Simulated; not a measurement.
How long does r²SCAN take for CH6AlFOSn?

CH6AlFOSn has 11 atoms, and is taken here as neutral and with spin multiplicity 1. A run at the r²SCAN-D4/def2-SVP level (116 basis functions) needed 2.9 s, on 2 threads of an AMD EPYC 7R43 (Zen 3).

Neighbour distances include: Al–Sn 2.82 Å, Sn–C 2.23 Å, Al–F 1.65 Å, Al–O 1.66 Å. Single points, run with an electronic-structure code. Hardware for each run: 2 threads of an AMD EPYC 7R43 (Zen 3).

Method     Basis                     Energy (hartree)  HOMO–LUMO gap (eV)  Wall time  Notes
r²SCAN-D4  def2-SVP (116 functions)  −673.30681        2.68                2.9 s      no search from other starts; core potential
HF         STO-3G (57 functions)     −6415.09986       –                   0.83 s

No ratio is drawn from the two times, since the runs differ in settings.

The r²SCAN-D4/def2-SVP run was launched with:
    dft run input.yaml --threads 2 --pin off --max-ram 4350MiB --events-out events.jsonl --progress --plain --runs-dir runs

Times are wall-clock times, each measured once on a shared host, where other jobs can slow it. The program was a development build of December 2026, and later builds may differ in speed. Unless noted, its times include a search for a lower state from other starts. Results belong to these settings; their convergence is not shown here.
